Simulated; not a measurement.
# What r²SCAN50 and PBE0 cost for CH8AlBSi

CH8AlBSi has 12 atoms, and is taken here with a charge of −1 and with spin multiplicity 2. A run at the PBE0/def2-TZVPD level (232 basis functions) needed 10 s, on 2 threads of an Arm Neoverse V1. Every run below took under five minutes.

Neighbour distances include: Al–Si 2.60 Å, Si–C 1.85 Å, Al–C 2.03 Å, B–C 1.51 Å. Single point, run with an electronic-structure code. Settings: ANO-RCC-VTZP (240 functions); unrestricted. r²SCAN50 took 92 s on 2 threads of an Arm Neoverse V2. Result: energy −600.64711 hartree.

Another geometry was used too. Neighbour distances include: Al–Si 2.66 Å, Si–C 1.87 Å, Al–C 2.02 Å, B–C 1.52 Å. Single point, run with an electronic-structure code. Settings: def2-TZVPD (232 functions); unrestricted; no search from other starts. PBE0 took 10 s on 2 threads of an Arm Neoverse V1. Result: energy −599.36713 hartree.

The PBE0/def2-TZVPD run was launched with `dft run input.yaml --threads 2 --pin off --max-ram 4350MiB --events-out events.jsonl --progress --plain --runs-dir runs`.

Times are wall-clock times, each measured once on a host shared with other jobs, which makes it rough. The program was a development build of December 2026, and later builds may differ in speed. Unless noted, its times include a search for a lower state from other starts. The results hold for the settings shown, and need not be converged.
